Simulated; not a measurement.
# Timings for C4H6BFSi: r²SCAN, CCSD(T) and more

C4H6BFSi (SMILES BC1=CC=C[SiH]1F) has 13 atoms, and is taken here as neutral and with spin multiplicity 1. A run at the CCSD(T)/def2-SVP level (132 basis functions) needed 59 s, on 2 threads of an Intel Xeon at 2.5 GHz (Skylake/Cascade Lake). Every run below took under a minute.

Neighbour distances include: Si–F 1.63 Å, Si–C 1.87 to 1.88 Å, C–C 1.36 to 1.48 Å, B–C 1.53 Å. Single points, run with an electronic-structure code. Each run used 2 threads of an Intel Xeon at 2.5 GHz (Skylake/Cascade Lake).

| Method | Basis | Energy (hartree) | Correlation energy (hartree) | HOMO–LUMO gap (eV) | Dipole (D) | Wall time | Notes |
| --- | --- | --- | --- | --- | --- | --- | --- |
| PBE0 | def2-SVPD (195 functions) | −569.50021 | – | 4.62 | 3.04 | 23 s | also forces |
| MP2 | def2-TZVPP (312 functions) | −569.25123 | −1.08418 | – | – | 32 s | 11 frozen orbitals |
| CCSD(T) | def2-SVP (132 functions) | −568.69285 | −0.95838 | – | – | 59 s | 11 frozen orbitals |

No ratio to PBE0/def2-SVPD is drawn for MP2/def2-TZVPP or CCSD(T)/def2-SVP, since the runs differ in settings.

Another geometry was used too. Neighbour distances include: Si–F 1.62 Å, Si–C 1.88 to 1.90 Å, C–C 1.34 to 1.45 Å, B–C 1.53 Å. Single point, run with an electronic-structure code. Settings: def2-SVP (132 functions); no search from other starts. r²SCAN-D4 took 6.0 s on 2 threads of an Intel Xeon at 2.5 GHz (Skylake/Cascade Lake). Result: energy −569.73687 hartree, HOMO–LUMO gap 2.90 eV.

The CCSD(T)/def2-SVP run was launched with `dft run input.yaml --threads 2 --pin off --max-ram 5220MiB --events-out events.jsonl --progress --plain --runs-dir runs`.

Times are wall-clock times, each measured once on a shared host, where other jobs can slow it. The program was a development build of December 2026, and later builds may differ in speed. Unless noted, its times include a search for a lower state from other starts. The results hold for the settings shown, and need not be converged.
